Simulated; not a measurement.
CH6BNSi at 9 levels of theory: results, times and hardware

CH6BNSi (SMILES BC#N.[SiH4]) has 10 atoms, and is taken here as neutral and with spin multiplicity 1. A run at the RPA@PBE/def2-SVPD level (132 basis functions) needed 8.4 s, on 1 thread of an Intel Xeon at 2.7 GHz. Every run below took under a minute.

Neighbour distances: C–N 1.15 Å, B–C 1.53 Å, Si–H 1.46 to 1.51 Å, B–H 1.17 Å. No bond of normal length joins SiH4 and CH2BN, which come within 1.58 Å. Single points, computed with an electronic-structure code. Settings: def2-SVPD (132 functions). Each run used 1 thread of an Intel Xeon at 2.7 GHz.

Method            Energy (hartree)  Correlation energy (hartree)  Wall time  Notes
PBE-D4            −410.25415        –                             3.9 s
r²SCAN+rVV10      −410.40442        –                             9.0 s
HF                −409.20193        –                             1.3 s
B3LYP-D3(BJ)-ATM  −410.61731        –                             4.2 s
r²SCANh           −410.45530        –                             7.5 s
ωB97M-V           −410.48224        –                             17 s
B2PLYP            −410.31972        –                             11 s       8 frozen orbitals
MP2               −409.70613        −0.50418                      5.1 s      8 frozen orbitals
RPA@PBE           −410.03948        −0.87936                      8.4 s      8 frozen orbitals

On like hardware and at like settings, ωB97M-V took about 4.3 times as long as PBE-D4, MP2 about 1.3 times and RPA@PBE about 2.2 times. No ratio to PBE-D4 is drawn for B2PLYP, since the runs differ in settings.

The RPA@PBE run was launched with:
    dft run run.yaml --threads 1 --pin off --max-ram 2610MiB --events-out events.jsonl --progress --plain --runs-dir runs

Times are wall-clock times, each measured once on a shared host, where other jobs can slow it. The program was a development build of December 2026, and later builds may differ in speed. Unless noted, its times include a search for a lower state from other starts. The results hold for the settings shown, and need not be converged.
